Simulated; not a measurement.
# The cost of calculations on AsH3S

AsH3S (SMILES S[AsH2]) has 5 atoms, and is taken here as neutral and with spin multiplicity 1. A run at the CCSD(T)/def2-TZVPP level (132 basis functions) finished in 60 s, on 4 threads of an Arm Neoverse N1. Every run below took under five minutes.

Neighbour distances: As–S 2.25 Å, As–H 1.48 Å, S–H 1.39 Å. The geometry need not be a minimum. Single points with forces, run with an electronic-structure code. Settings: def2-TZVPP (132 functions). Hardware for each run: 4 threads of an Arm Neoverse N1.

| Method | Energy (hartree) | Correlation energy (hartree) | HOMO–LUMO gap (eV) | Dipole (D) | Wall time | Notes |
| --- | --- | --- | --- | --- | --- | --- |
| PBE-D4 | −2635.37824 | – | – | 0.89 | 1.2 s |  |
| r²SCAN-D4 | −2635.84934 | – | – | 0.89 | 2.9 s |  |
| B3LYP-D4 | −2635.95639 | – | – | 0.96 | 1.9 s |  |
| PBE0-D4 | −2635.47638 | – | 6.63 | 0.93 | 1.8 s |  |
| ωB97M-V | −2635.72782 | – | – | 0.96 | 6.0 s |  |
| CCSD(T) | −2633.99718 | −0.50388 | – | – | 60 s | 14 frozen orbitals |

At the same numerical settings on the same kind of machine, r²SCAN-D4 took about 2.4 times as long as PBE-D4, ωB97M-V about 5.0 times and CCSD(T) about 49 times.

The CCSD(T) run was launched with `dft run in.yaml --threads 4 --pin off --events-out ev --progress --plain --max-ram 5222MiB`.

Each time is the wall time of a single run on a shared host, where other jobs can slow it. The program was a development build of December 2026, and later builds may differ in speed. Unless noted, its times include a search for a lower state from other starts. The results hold for the settings shown, and need not be converged.
